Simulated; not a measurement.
# Timings for C6H5BF2: wPBEh and r²SCAN

C6H5BF2 (SMILES FB(F)c1ccccc1) has 14 atoms, and is taken here as neutral and with spin multiplicity 3, which need not be its ground state. A run at the r²SCAN-D4/def2-SVP level (151 basis functions) took 5.4 s, on 4 threads of an Arm Neoverse V2. Every run below took under a minute.

Neighbour distances: B–F 1.32 Å, C–C 1.38 to 1.40 Å, B–C 1.55 Å, C–H 1.08 Å. Single point, computed with an electronic-structure code. Settings: def2-SVP (151 functions); unrestricted; no search from other starts. r²SCAN-D4 took 5.4 s on 4 threads of an Arm Neoverse V2. Result: energy −455.60305 hartree.

Another geometry was used too. Neighbour distances: B–F 1.23 to 1.42 Å, C–C 1.27 to 1.63 Å, B–C 1.69 Å, C–H 0.95 to 1.09 Å. The geometry need not be a minimum. Single point with forces, computed with an electronic-structure code. Settings: ANO-RCC-VTZP (340 functions); unrestricted. wPBEh took 12 s on one NVIDIA H100 GPU and 2 threads of an AMD EPYC 7R13 (Zen 3). Result: energy −456.11101 hartree, dipole 2.22 D.

The r²SCAN-D4/def2-SVP run was launched with `dft run input.yaml --threads 4 --pin off --max-ram 7830MiB --events-out events.jsonl --progress --plain --runs-dir runs`.

Times are wall-clock times, each measured once on a shared host, where other jobs can slow it. Other jobs may have used the GPU too. The times of the program are those of a development build of December 2026. Unless noted, its times include a search for a lower state from other starts. Results belong to these settings; their convergence is not shown here.
